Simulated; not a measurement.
The cost of calculations on C5H5F3S

C5H5F3S (SMILES FC(F)(F)C1CCC1=S) has 14 atoms, and is taken here as neutral and with spin multiplicity 1. A run at the CCSD(T)/def2-SVP level (155 basis functions) took 72 s, on 4 threads of an Arm Neoverse V1. Every run below took under five minutes.

Neighbour distances: C–S 1.61 Å, C–F 1.33 to 1.34 Å, C–C 1.51 to 1.55 Å, C–H 1.10 Å. Single points, run with an electronic-structure code. Each one ran with 4 threads of an Arm Neoverse V1.

Method   Basis                       Energy (hartree)  Correlation energy (hartree)  Wall time  Notes
MP2      def2-TZVPP (360 functions)  −889.99932        −1.71934                      16 s       13 frozen orbitals
CCSD(T)  def2-SVP (155 functions)    −888.99673        −1.43967                      72 s       13 frozen orbitals

No ratio is drawn from the two times, since the runs differ in settings.

Another geometry was used too. Neighbour distances: C–S 1.60 Å, C–F 1.34 Å, C–C 1.50 to 1.54 Å, C–H 1.09 Å. Single point, computed with an electronic-structure code. Settings: def2-SVP (155 functions); no search from other starts. r²SCAN-D4 took 2.4 s on 4 threads of an Arm Neoverse V1. Result: energy −890.47638 hartree.

The CCSD(T)/def2-SVP run was launched with:
    dft run input.yaml --threads 4 --pin off --max-ram 7830MiB --events-out events.jsonl --progress --plain --runs-dir runs

Times are wall-clock times, each measured once on a shared host, where other jobs can slow it. The times of the program are those of a development build of December 2026. Unless noted, its times include a search for a lower state from other starts. Results belong to these settings; their convergence is not shown here.
